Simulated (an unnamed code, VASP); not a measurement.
# How long does r²SCAN take for RbBH4?

The system is a crystal of composition RbBH4. A run at the r²SCAN level (12 atoms, 7×7×7 k mesh) took 4.8 min in VASP, with 1 MPI rank on an Intel Xeon.

Starting cell: 12 atoms, space group I-42m, edges of 5.273 Å, angles of 123.3°, 123.3° and 84.3°, 8.16 Å³ per atom. Relaxation of the atoms, run with the unnamed code. Further output: populations and field gradients. Settings: plane waves to 420 eV with PAW; an 8×8×8 k mesh; no spin polarisation; PBE. Result: gap 4.83 eV.

Another cell: 12 atoms, space group I-42m, edges of 4.992, 4.992 and 5.258 Å, angles of 61.7°, 61.7° and 90°, 8.09 Å³ per atom. Single point with forces and stress, computed with VASP 6.6.1. Settings: plane waves to 550 eV with PAW (B, H, Rb_sv); a 7×7×7 k mesh; no spin polarisation. r²SCAN took 4.8 min with 1 MPI rank on an Intel Xeon. Result: gap 5.97 eV, pressure 35.3 GPa, largest force 3.029 eV/Å.

The forces show that the atoms are well away from equilibrium. The time of r²SCAN includes a first step with PBE, which took 95 s.

Each step of the r²SCAN run was launched with `mpirun -np 1 vasp_std > vasp.out`.

Each time is the wall time of a single run on a host shared with other jobs, which makes it rough. The unnamed code was a development build of December 2026. Gaps are read on the k mesh, which can miss the band edges. The results hold for the settings shown, and need not be converged.
